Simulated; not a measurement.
Timings for GaGeH3O2: PBE and PBE0

GaGeH3O2 has 7 atoms, and is taken here as neutral and with spin multiplicity 1. A geometry optimisation at the PBE0-D4/def2-SVP level (107 basis functions) finished in 48 s, on 1 thread of an Intel Xeon Gold 6455B (Sapphire Rapids).

Neighbour distances at the start: Ge–O 1.78 to 1.80 Å, Ga–O 1.83 Å, Ge–H 1.55 to 1.56 Å, O–H 0.98 Å. Geometry optimisations, run with an electronic-structure code. Settings: def2-SVP (107 functions).

Method   Energy (hartree)  Dipole (D)  Wall time  Hardware
PBE-D4   −4152.80318       1.09        49 s       1 thread, Arm Neoverse N1
PBE0-D4  −4152.89069       1.22        48 s       1 thread, Intel Xeon Gold 6455B (Sapphire Rapids)

No ratio is drawn from the two times, since the runs differ in hardware.

The PBE0-D4 run was launched with:
    dft run input.yaml --threads 1 --pin off --max-ram 2560MiB --backend cpu --events-out ev --progress --plain --runs-dir out

Each time is the wall time of a single run on a host shared with other jobs, which makes it rough. The program was a development build of December 2026, and later builds may differ in speed. Unless noted, its times include a search for a lower state from other starts. The results hold for the settings shown, and need not be converged.
